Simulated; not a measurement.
# CHOSSn: results and run times by method

CHOSSn (SMILES O=[C]=[Sn][SH]) has 5 atoms, and is taken here as neutral and with spin multiplicity 2. A run at the CCSD(T)/def2-SVP level (77 basis functions) needed 58 s, on 1 thread of an AMD EPYC (Zen 3). Every run below took under a minute.

Neighbour distances: Sn–S 2.53 Å, Sn–C 2.28 Å, C–O 1.15 Å, S–H 1.35 Å. Single points, run with an electronic-structure code. Settings: unrestricted; core potential. Each one ran with 1 thread of an AMD EPYC (Zen 3).
- MP2 (def2-TZVPP, 168 functions; 11 frozen orbitals): 36 s; energy −725.11197 hartree, correlation energy −0.84076 hartree
- CCSD(T) (def2-SVP, 77 functions; 11 frozen orbitals): 58 s; energy −724.54527 hartree, correlation energy −0.56192 hartree

No ratio is drawn from the two times, since the runs differ in settings.

Another geometry was used too. Neighbour distances: Sn–S 2.45 Å, Sn–C 2.15 Å, C–O 1.16 Å, S–H 1.33 Å. Single point, computed with an electronic-structure code. Settings: def2-SVP (77 functions); unrestricted; no search from other starts; core potential. r²SCAN-D4 took 10 s on 1 thread of an AMD EPYC (Zen 3). Result: energy −726.20829 hartree.

The CCSD(T)/def2-SVP run was launched with `dft run input.yaml --threads 1 --pin off --max-ram 2610MiB --events-out events.jsonl --progress --plain --runs-dir runs`.

Each time is the wall time of a single run on a shared host, where other jobs can slow it. The program was a development build of December 2026, and later builds may differ in speed. Unless noted, its times include a search for a lower state from other starts. The results hold for the settings shown, and need not be converged.
